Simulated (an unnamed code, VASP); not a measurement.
# Hg4Cd4Te8 at 3 levels of theory: results, times and hardware

The system is an interface cell of composition Hg4Cd4Te8. A run at the HSE06 level (16 atoms, 4×4×1 k mesh) needed 54 s in the unnamed code, on one NVIDIA H100 GPU and 4 threads of an AMD EPYC 7R13 (Zen 3).

Cell: 16 atoms, edges of 4.603, 4.603 and 25.947 Å, angles of 90°. Single points with forces, populations and analysis of states, run with the unnamed code. Settings: a 4×4×1 k mesh; no spin polarisation. Each run used one NVIDIA H100 GPU and 4 threads of an AMD EPYC 7R13 (Zen 3).
- r²SCAN (plane waves to 500 eV with PAW): 11 s; gap 0.25 eV, largest force 0.026 eV/Å
- HSE06 (plane waves to 420 eV with PAW): 54 s; gap 0.63 eV, largest force 0.022 eV/Å

No ratio is drawn from the two times, since the runs differ in settings.

Another structure of this composition: 16 atoms, edges of 4.692, 6.635 and 18.763 Å, angles of 90°. Single point with forces and stress, run with VASP 6.6.1. Settings: plane waves to 400 eV with PAW (Cd, Hg, Te); a 6×4×2 k mesh; no spin polarisation; PBE with 1 MPI rank on an Intel Xeon. Result: no gap.

The HSE06 run was launched with `dft run in.yaml --threads 4 --pin off --max-ram 61750MiB --runs-dir r --events-out ev --progress --plain --backend cuda --devices 0, --max-vram 37GiB`.

Each time is the wall time of a single run on a host shared with other jobs, which makes it rough. Other jobs may have used the GPU too. The unnamed code was a development build of December 2026, and later builds may differ in speed. Gaps lie between the cell's highest filled and lowest empty level on the k mesh. Results belong to these settings; their convergence is not shown here.
